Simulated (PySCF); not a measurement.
# The cost of calculations on C4H10Ge2OSi

C4H10Ge2OSi (SMILES [GeH3][GeH2][SiH2]c1ccco1) has 18 atoms, and is taken here as neutral and with spin multiplicity 1. An NMR calculation at the B3LYP/pcSseg-1 level (241 basis functions) took 56 s in PySCF, on 1 thread of an Arm Neoverse V1.

Neighbour distances include: Ge–Ge 2.42 Å, Ge–Si 2.38 Å, Si–C 1.87 Å, C–O 1.34 to 1.36 Å. NMR calculations, run with PySCF 2.14.0 (with in-house routines). Settings: pcSseg-1 (241 functions); density fitting. Each one ran with 1 thread of an Arm Neoverse V1.

| Method | Mean C shielding (ppm) | Mean H shielding (ppm) | HOMO–LUMO gap (eV) | Wall time | Notes |
| --- | --- | --- | --- | --- | --- |
| B3LYP | 40.5 | 26.58 | 5.84 | 56 s |  |
| PBE0 | 46.0 | 26.33 | 6.23 | 58 s | continuum solvent, chloroform |

No ratio is drawn from the two times, since the runs differ in settings.

Times are wall-clock times, each measured once on a host shared with other jobs, which makes it rough. Results belong to these settings; their convergence is not shown here.
